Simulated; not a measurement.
# The cost of calculations on Hf2TiO5

The system is a crystal of composition Hf2TiO5. A run at the r²SCAN level (8 atoms, 8×8×6 k mesh) finished in 48 s, on 1 thread of an Intel Xeon Platinum 8259CL (Cascade Lake). Every run below took under a minute.

Cell: 8 atoms, space group P4/mmm, edges of 3.721, 3.721 and 5.817 Å, angles of 90°, 10.07 Å³ per atom. Single points with forces and stress, run with an electronic-structure code. Settings: no spin polarisation. Hardware for each run: 1 thread of an Intel Xeon Platinum 8259CL (Cascade Lake).
- PBE (plane waves to 420 eV with PAW; 6×6×4 mesh): 10 s; no gap, pressure 0.1 GPa, largest force 0.013 eV/Å
- r²SCAN (plane waves to 500 eV with PAW; 8×8×6 mesh): 48 s; no gap, pressure −6.5 GPa, largest force 0.171 eV/Å

No ratio is drawn from the two times, since the runs differ in settings.

The r²SCAN run was launched with `dft run input.yaml --threads 1 --pin off --max-ram 2560MiB --backend cpu --events-out ev --progress --plain --runs-dir out`.

Times are wall-clock times, each measured once on a host shared with other jobs, which makes it rough. The times of the program are those of a development build of December 2026. The results hold for the settings shown, and need not be converged.
